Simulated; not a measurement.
# Timings for CH5GaGeO: r²SCAN, CCSD(T) and more

CH5GaGeO has 9 atoms, and is taken here as neutral and with spin multiplicity 1. A run at the CCSD(T)/def2-SVP level (117 basis functions) needed 15 s, on 2 threads of an Arm Neoverse V2. Every run below took under a minute.

Neighbour distances include: Ge–O 1.77 Å, Ga–O 1.79 Å, Ge–C 1.95 Å, Ge–H 1.54 Å. Single points, run with an electronic-structure code. Hardware for each run: 2 threads of an Arm Neoverse V2.

| Method | Basis | Energy (hartree) | Correlation energy (hartree) | HOMO–LUMO gap (eV) | Dipole (D) | Wall time | Notes |
| --- | --- | --- | --- | --- | --- | --- | --- |
| PBE0 | def2-TZVPD (230 functions) | −4117.66024 | – | 6.25 | 0.52 | 9.0 s | also forces |
| MP2 | def2-TZVPP (228 functions) | −4115.25560 | −0.87698 | – | – | 5.1 s | 20 frozen orbitals |
| CCSD(T) | def2-SVP (117 functions) | −4114.52233 | −0.79705 | – | – | 15 s | 20 frozen orbitals |

No ratio to PBE0/def2-TZVPD is drawn for MP2/def2-TZVPP or CCSD(T)/def2-SVP, since the runs differ in settings.

Another geometry was used too. Neighbour distances include: Ge–O 1.75 Å, Ga–O 1.79 Å, Ge–C 1.97 Å, Ge–H 1.51 Å. Single point, run with an electronic-structure code. Settings: def2-SVP (117 functions); no search from other starts. r²SCAN-D4 took 2.1 s on 2 threads of an Arm Neoverse V2. Result: energy −4117.58321 hartree.

The CCSD(T)/def2-SVP run was launched with `dft run input.yaml --threads 2 --pin off --max-ram 4350MiB --events-out events.jsonl --progress --plain --runs-dir runs`.

Each time is the wall time of a single run on a host shared with other jobs, which makes it rough. The times of the program are those of a development build of December 2026. Unless noted, its times include a search for a lower state from other starts. Results belong to these settings; their convergence is not shown here.
